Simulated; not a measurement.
# C4H12Cl2N2Zr at 4 levels of theory: results, times and hardware

C4H12Cl2N2Zr has 21 atoms, and is taken here with a charge of −1 and with spin multiplicity 2. A run at the PBE0-D4/def2-TZVP level (372 basis functions) needed 11 s, on one NVIDIA H100 GPU and 2 threads of an AMD EPYC 7R13 (Zen 3). Every run below took under five minutes.

Neighbour distances include: Zr–Cl 2.39 to 2.40 Å, Zr–N 2.01 Å, Zr–C 2.89 to 2.90 Å, C–N 1.44 to 1.45 Å. Single points, run with an electronic-structure code. Settings: def2-TZVP (372 functions); unrestricted; no search from other starts; core potential. Each run used one NVIDIA H100 GPU and 2 threads of an AMD EPYC 7R13 (Zen 3).

| Method | Energy (hartree) | Wall time | Notes |
| --- | --- | --- | --- |
| PBE-D4 | −1236.25370 | 8.0 s | started from an earlier run |
| LC-ωPBE | −1236.54992 | 11 s | started from an earlier run |
| PBE0-D4 | −1236.33387 | 11 s |  |

No ratio to PBE-D4 is drawn for LC-ωPBE or PBE0-D4, because of different settings or a start from an earlier run. The highest filled level lies above zero in at least one run, where the extra charge is then held only by the finite basis.

The starting geometry is the same as above. Geometry optimisation, run with an electronic-structure code. Settings: def2-SVP (211 functions); unrestricted; no search from other starts; core potential. r²SCAN-D4 took 88 s on one NVIDIA H100 GPU and 2 threads of an AMD EPYC 7R13 (Zen 3). Result: energy −1236.16761 hartree.

The highest filled level lies above zero in at least one run, where the extra charge is then held only by the finite basis.

The PBE0-D4/def2-TZVP run was launched with `dft run in.yaml --threads 2 --pin off --events-out ev --progress --plain --max-ram 32768MiB --backend cuda --devices 0, --max-vram 18GiB`.

Each time is the wall time of a single run on a shared host, where other jobs can slow it. Other jobs may have used the GPU too. The program was a development build of December 2026, and later builds may differ in speed. Results belong to these settings; their convergence is not shown here.
